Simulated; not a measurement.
# Timings for AlGeSiH3F: HF and r²SCAN

AlGeSiH3F has 7 atoms, and is taken here with a charge of +1 and with spin multiplicity 1. A run at the r²SCAN-D4/def2-SVP level (97 basis functions) took 1.4 s, on 1 thread of an Intel Xeon 6975P-C (Granite Rapids).

Neighbour distances: Ge–Si 2.28 Å, Al–F 1.70 Å, Si–H 1.49 Å, Al–H 1.52 to 1.53 Å. No bond of normal length joins AlH2F and GeSiH, which come within 2.43 Å. Single points, run with an electronic-structure code. Each one ran with 1 thread of an Intel Xeon 6975P-C (Granite Rapids).

| Method | Basis | Energy (hartree) | HOMO–LUMO gap (eV) | Wall time | Notes |
| --- | --- | --- | --- | --- | --- |
| r²SCAN-D4 | def2-SVP (97 functions) | −2709.63738 | 0.45 | 1.4 s | no search from other starts |
| HF | STO-3G (44 functions) | −2675.87138 | – | 0.32 s |  |

No cost ratio is given, since the runs differ in settings.

The r²SCAN-D4/def2-SVP run was launched with `dft run input.yaml --threads 1 --pin off --max-ram 2610MiB --events-out events.jsonl --progress --plain --runs-dir runs`.

Times are wall-clock times, each measured once on a host shared with other jobs, which makes it rough. The program was a development build of December 2026, and later builds may differ in speed. Unless noted, its times include a search for a lower state from other starts. Results belong to these settings; their convergence is not shown here.
